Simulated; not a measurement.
# Timings for WN2H4SO: LDA, CCSD(T) and more

WN2H4SO (SMILES [NH2][W]([NH2])(=[O])=[S]) has 9 atoms, and is taken here as neutral and with spin multiplicity 1. A run at the CCSD(T)/def2-TZVPP level (247 basis functions) took 5.1 min, on 4 threads of an Arm Neoverse V2.

Neighbour distances: W–S 2.14 Å, W–O 1.70 Å, W–N 1.94 Å, N–H 1.01 Å. Single points, run with an electronic-structure code. Settings: core potential. Each one ran with 4 threads of an Arm Neoverse V2.

| Method | Basis | Energy (hartree) | Correlation energy (hartree) | HOMO–LUMO gap (eV) | Dipole (D) | Wall time | Notes |
| --- | --- | --- | --- | --- | --- | --- | --- |
| LDA | def2-TZVPP (247 functions) | −649.81763 | – | 3.35 | – | 1.4 s |  |
| revPBE-D4 | def2-TZVPP (247 functions) | −652.68911 | – | 3.37 | – | 2.4 s |  |
| B97M-V | def2-TZVPP (247 functions) | −652.56888 | – | 3.86 | – | 9.5 s |  |
| r²SCAN-D4 | def2-TZVPP (247 functions) | −652.63755 | – | 3.73 | 4.43 | 6.0 s | also forces |
| HSE06-D4 | def2-TZVPP (247 functions) | −652.33996 | – | 4.56 | – | 3.7 s |  |
| PBE0-D4 | def2-TZVPP (247 functions) | −652.35667 | – | 5.33 | – | 3.3 s |  |
| r²SCAN0-D4 | def2-TZVPP (247 functions) | −652.52419 | – | 5.57 | – | 6.0 s |  |
| B2PLYP | def2-TZVPP (247 functions) | −652.34372 | – | – | – | 6.5 s | 8 frozen orbitals |
| MP2 | def2-QZVPP (442 functions) | −651.75312 | −1.48653 | – | – | 22 s | 8 frozen orbitals |
| RPA@PBE | def2-TZVPP (247 functions) | −652.15101 | −1.98732 | – | – | 7.0 s | 8 frozen orbitals |
| CCSD(T) | def2-TZVPP (247 functions) | −651.64376 | −1.39811 | – | – | 5.1 min | 8 frozen orbitals |

At the same numerical settings on the same kind of machine, B2PLYP/def2-TZVPP took about 4.7 times as long as LDA/def2-TZVPP, RPA@PBE/def2-TZVPP about 5.0 times and CCSD(T)/def2-TZVPP about 220 times. No ratio to LDA/def2-TZVPP is drawn for r²SCAN-D4/def2-TZVPP or MP2/def2-QZVPP, since the runs differ in settings.

The CCSD(T)/def2-TZVPP run was launched with `dft run in.yaml --threads 4 --pin off --events-out ev --progress --plain --max-ram 10444MiB`.

Times are wall-clock times, each measured once on a host shared with other jobs, which makes it rough. The times of the program are those of a development build of December 2026. Unless noted, its times include a search for a lower state from other starts. Results belong to these settings; their convergence is not shown here.
